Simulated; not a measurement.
What PBE and RPA@PBE cost for In2As

In2As has 3 atoms, and is taken here with a charge of +1 and with spin multiplicity 5, which need not be its ground state. A run at the RPA@PBE/def2-TZVP level (148 basis functions) needed 2.8 s, on 4 threads of an Intel Xeon 6975P-C (Granite Rapids), building on an earlier run.

Neighbour distances: In–In 3.31 Å, In–As 2.92 Å. Single points, run with an electronic-structure code. Settings: def2-TZVP (148 functions); unrestricted; no search from other starts; core potential; started from an earlier run. Each run used 4 threads of an Intel Xeon 6975P-C (Granite Rapids).

Method     Energy (hartree)  Correlation energy (hartree)  Wall time  Notes
PBE-D4     −2615.57667       –                             1.1 s
B97M-V     −2615.47839       –                             3.8 s
r²SCAN-D4  −2616.02566       –                             2.4 s
BHLYP-D4   −2615.73944       –                             2.1 s
PBE0-D4    −2615.63171       –                             2.0 s
ωB97X-V    −2615.62100       –                             4.3 s
MP2        −2613.16177       −0.71647                      1.9 s      17 frozen orbitals
RPA@PBE    −2613.41583       −1.02186                      2.8 s      17 frozen orbitals

No ratio to PBE-D4 is drawn for the higher levels, because of a start from an earlier run.

The RPA@PBE run was launched with:
    dft run in.yaml --threads 4 --pin off --events-out ev --progress --plain --max-ram 3916MiB

Times are wall-clock times, each measured once on a shared host, where other jobs can slow it. The times of the program are those of a development build of December 2026. Results belong to these settings; their convergence is not shown here.
